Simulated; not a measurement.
# How long does r²SCAN take for CaCo2As2?

The system is a crystal of composition CaCo2As2. A relaxation of cell and atoms at the r²SCAN level (5 atoms, 12×12×12 k mesh) finished in 5.3 min, on 2 threads of a virtual AMD Turin (Zen 5). Every run below took under ten minutes.

Starting cell: 5 atoms, space group I4/mmm, edges of 5.789 Å, angles of 139.5°, 139.5° and 58.6°, 16.22 Å³ per atom. Relaxations of cell and atoms, computed with an electronic-structure code. Further output: populations. Settings: spin-polarised.
- PBE (plane waves to 420 eV with PAW; 14×14×14 mesh): 7.0 min on 2 threads of an Intel Xeon at 2.7 GHz; relaxed volume 16.53 Å³/atom, no gap, net moment 1.34 μB
- PBEsol (plane waves to 420 eV with PAW; 12×12×12 mesh; also fields on a grid): 8.4 min on 1 thread of an Intel Xeon Platinum 8488C (Sapphire Rapids); relaxed volume 15.72 Å³/atom, no gap, net moment 1.23 μB
- r²SCAN (plane waves to 500 eV with PAW; 12×12×12 mesh): 5.3 min on 2 threads of a virtual AMD Turin (Zen 5); relaxed volume 16.20 Å³/atom, no gap, net moment 1.62 μB

No ratio to PBE is drawn for r²SCAN, since the runs differ in hardware and settings.

The r²SCAN run was launched with `dft run input.yaml --threads 2 --pin off --max-ram 5120MiB --backend cpu --events-out ev --progress --plain --runs-dir out`.

Times are wall-clock times, each measured once on a shared host, where other jobs can slow it. The program was a development build of December 2026, and later builds may differ in speed. With spin, its times can include a search for a lower state. Some runs may not have reached the lowest state. The results hold for the settings shown, and need not be converged.
